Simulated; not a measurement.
# B2Cl6: results and run times by method

B2Cl6 has 8 atoms, and is taken here with a charge of −1 and with spin multiplicity 2. A run at the B2PLYP/def2-mTZVP level (170 basis functions) finished in 25 s, on 4 threads of an Arm Neoverse V2. Every run below took under a minute.

Neighbour distances: B–Cl 1.76 to 1.98 Å. Single point, computed with an electronic-structure code. Settings: def2-SVPD (202 functions); unrestricted; no search from other starts. PBE0 took 14 s on 2 threads of an Arm Neoverse V1. Result: energy −2809.29545 hartree.

Another geometry was used too. Neighbour distances: B–Cl 1.76 to 1.97 Å. Single point with forces, run with an electronic-structure code. Settings: def2-mTZVP (170 functions); unrestricted. B2PLYP (32 frozen orbitals) took 25 s on 4 threads of an Arm Neoverse V2. Result: energy −2810.22867 hartree.

The B2PLYP/def2-mTZVP run was launched with `dft run in.yaml --threads 4 --pin off --events-out ev --progress --plain --max-ram 11315MiB`.

Times are wall-clock times, each measured once on a shared host, where other jobs can slow it. The program was a development build of December 2026, and later builds may differ in speed. Unless noted, its times include a search for a lower state from other starts. The results hold for the settings shown, and need not be converged.
